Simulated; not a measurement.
# CH5ClO2Si2: results and run times by method

CH5ClO2Si2 (SMILES O=C[SiH2][SiH](O)Cl) has 11 atoms, and is taken here as neutral and with spin multiplicity 1. A run at the CCSD(T)/def2-TZVPP level (289 basis functions) took 5.4 min, on 4 threads of an Arm Neoverse V2. Every run below took under ten minutes.

Neighbour distances include: Si–Cl 2.06 Å, Si–Si 2.34 Å, Si–O 1.64 Å, Si–C 1.93 Å. Single points, computed with an electronic-structure code. Each run used 4 threads of an Arm Neoverse V2.

| Method | Basis | Energy (hartree) | Correlation energy (hartree) | HOMO–LUMO gap (eV) | Dipole (D) | Wall time | Notes |
| --- | --- | --- | --- | --- | --- | --- | --- |
| LDA | def2-TZVPP (289 functions) | −1225.68371 | – | 2.62 | – | 1.6 s |  |
| revPBE-D4 | def2-TZVPP (289 functions) | −1230.70200 | – | 2.79 | – | 2.5 s |  |
| B97M-V | def2-TZVPP (289 functions) | −1230.62633 | – | 3.39 | – | 11 s |  |
| r²SCAN-D4 | def2-TZVPP (289 functions) | −1230.76267 | – | 3.18 | 2.01 | 6.0 s | also forces |
| HSE06-D4 | def2-TZVPP (289 functions) | −1230.31381 | – | 4.47 | – | 4.5 s |  |
| LC-ωPBE | def2-TZVPP (289 functions) | −1230.51112 | – | 10.29 | – | 3.2 s |  |
| PBE0-D4 | def2-TZVPP (289 functions) | −1230.34394 | – | 5.25 | – | 4.2 s |  |
| B2PLYP | def2-TZVPP (289 functions) | −1230.43809 | – | – | – | 7.5 s | 18 frozen orbitals |
| MP2 | def2-QZVPP (531 functions) | −1229.24541 | −1.13589 | – | – | 28 s | 18 frozen orbitals |
| RPA@PBE | def2-TZVPP (289 functions) | −1229.70749 | −1.72215 | – | – | 7.0 s | 18 frozen orbitals |
| CCSD(T) | def2-TZVPP (289 functions) | −1229.21613 | −1.14626 | – | – | 5.4 min | 18 frozen orbitals |

At the same numerical settings on the same kind of machine, B2PLYP/def2-TZVPP took about 4.7 times as long as LDA/def2-TZVPP, RPA@PBE/def2-TZVPP about 4.4 times and CCSD(T)/def2-TZVPP about 200 times. No ratio to LDA/def2-TZVPP is drawn for r²SCAN-D4/def2-TZVPP or MP2/def2-QZVPP, since the runs differ in settings.

The CCSD(T)/def2-TZVPP run was launched with `dft run in.yaml --threads 4 --pin off --events-out ev --progress --plain --max-ram 10444MiB`.

Each time is the wall time of a single run on a host shared with other jobs, which makes it rough. The times of the program are those of a development build of December 2026. Unless noted, its times include a search for a lower state from other starts. The results hold for the settings shown, and need not be converged.
